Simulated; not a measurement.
Timings for Ge14H20: PBE, RPA@PBE and more

Ge14H20 has 34 atoms, and is taken here as neutral and with spin multiplicity 1. A run at the RPA@PBE/def2-SVP level (548 basis functions) needed 28 s, on one NVIDIA H100 GPU and 4 threads of an AMD EPYC 7R13 (Zen 3), building on an earlier run. Every run below took under a minute.

Neighbour distances: Ge–Ge 2.45 Å, Ge–H 1.56 Å. Single points, run with an electronic-structure code. Settings: no search from other starts. Each run used one NVIDIA H100 GPU and 4 threads of an AMD EPYC 7R13 (Zen 3).

Method     Basis                      Energy (hartree)  Correlation energy (hartree)  HOMO–LUMO gap (eV)  Wall time  Notes
LDA        def2-TZVP (792 functions)  −29046.11210      –                             4.37                15 s       density fitting; started from an earlier run
PBE-D4     def2-TZVP (792 functions)  −29086.02809      –                             4.47                10 s       density fitting; started from an earlier run; also forces
B97M-V     def2-TZVP (792 functions)  −29084.95851      –                             4.78                24 s       density fitting; started from an earlier run
r²SCAN-D4  def2-TZVP (792 functions)  −29090.30734      –                             4.86                11 s       density fitting; started from an earlier run; also forces
HF         6-31G (418 functions)      −29062.17961      –                             11.04               21 s       density fitting
B3LYP-D4   6-31G (418 functions)      −29086.15940      –                             5.84                24 s       density fitting
PBE0-D4    def2-TZVP (792 functions)  −29086.80630      –                             6.07                8.5 s      density fitting; started from an earlier run
MP2        def2-SVP (548 functions)   −29066.58239      −3.23574                      –                   17 s       126 frozen orbitals; started from an earlier run
RPA@PBE    def2-SVP (548 functions)   −29067.85781      −4.80562                      –                   28 s       126 frozen orbitals; started from an earlier run

No ratio to PBE-D4/def2-TZVP is drawn for the higher levels, because of different settings or a start from an earlier run.

The RPA@PBE/def2-SVP run was launched with:
    dft run in.yaml --threads 4 --pin off --events-out ev --progress --plain --max-ram 66560MiB --backend cuda --devices 0, --max-vram 37GiB

Times are wall-clock times, each measured once on a shared host, where other jobs can slow it. Other jobs may have used the GPU too. The times of the program are those of a development build of December 2026. Results belong to these settings; their convergence is not shown here.
